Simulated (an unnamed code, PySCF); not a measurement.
# Timings for C3H8SeSi2: r²SCAN, CCSD(T) and more

C3H8SeSi2 (SMILES CC#C[SiH2][Se][SiH3]) has 14 atoms, and is taken here as neutral and with spin multiplicity 1. A run at the CCSD(T)/def2-SVP level (150 basis functions) finished in 35 s in the unnamed code, on 4 threads of an Arm Neoverse V1.

Neighbour distances include: Si–Se 2.30 to 2.31 Å, Si–C 1.82 Å, C–C 1.22 to 1.45 Å, Si–H 1.49 Å. Single points, computed with the unnamed code. Hardware for each run: 4 threads of an Arm Neoverse V1.

| Method | Basis | Energy (hartree) | Correlation energy (hartree) | Wall time | Notes |
| --- | --- | --- | --- | --- | --- |
| MP2 | def2-TZVPP (337 functions) | −3097.04179 | −0.99475 | 12 s | 22 frozen orbitals |
| CCSD(T) | def2-SVP (150 functions) | −3096.32859 | −0.91607 | 35 s | 22 frozen orbitals |

No cost ratio is given, since the runs differ in settings.

Another geometry was used too. Neighbour distances include: Si–Se 2.27 to 2.32 Å, Si–C 1.84 Å, C–C 1.21 to 1.44 Å, Si–H 1.45 to 1.46 Å. TDDFT calculation with polarisability, run with PySCF 2.14.0 (with in-house routines). Settings: def2-SVPD (213 functions); density fitting; PBE0 (6 singlets and 2 triplets). Result: lowest singlet excitation 4.92 eV, HOMO–LUMO gap 6.12 eV.

Another geometry was used too. Neighbour distances include: Si–Se 2.27 to 2.31 Å, Si–C 1.84 Å, C–C 1.21 to 1.44 Å, Si–H 1.45 to 1.46 Å. Single point, run with the unnamed code. Settings: def2-SVP (150 functions); no search from other starts. r²SCAN-D4 took 2.4 s on 4 threads of an Arm Neoverse V1. Result: energy −3098.96875 hartree.

The CCSD(T)/def2-SVP run was launched with `dft run input.yaml --threads 4 --pin off --max-ram 7830MiB --events-out events.jsonl --progress --plain --runs-dir runs`.

Times are wall-clock times, each measured once on a shared host, where other jobs can slow it. The unnamed code was a development build of December 2026, and later builds may differ in speed. Unless noted, its times include a search for a lower state from other starts. Results belong to these settings; their convergence is not shown here.
